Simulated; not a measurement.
# How long does r²SCAN take for C2H8MgN?

C2H8MgN (SMILES C[NH+](C)[MgH]) has 12 atoms, and is taken here with a charge of +1 and with spin multiplicity 1. A run at the r²SCAN-D4/def2-SVP level (100 basis functions) finished in 2.0 s, on 2 threads of an Arm Neoverse V1. Every run below took under ten seconds.

Neighbour distances include: Mg–N 2.06 Å, C–N 1.47 Å, Mg–H 1.55 Å, N–H 1.02 Å. Single points, run with an electronic-structure code. Hardware for each run: 2 threads of an Arm Neoverse V1.
- r²SCAN-D4 (def2-SVP, 100 functions; no search from other starts): 2.0 s; energy −335.32875 hartree
- HF (STO-3G, 32 functions): 0.14 s; energy −330.23896 hartree

No cost ratio is given, since the runs differ in settings.

The r²SCAN-D4/def2-SVP run was launched with `dft run input.yaml --threads 2 --pin off --max-ram 4350MiB --events-out events.jsonl --progress --plain --runs-dir runs`.

Each time is the wall time of a single run on a host shared with other jobs, which makes it rough. The times of the program are those of a development build of December 2026. Unless noted, its times include a search for a lower state from other starts. The results hold for the settings shown, and need not be converged.
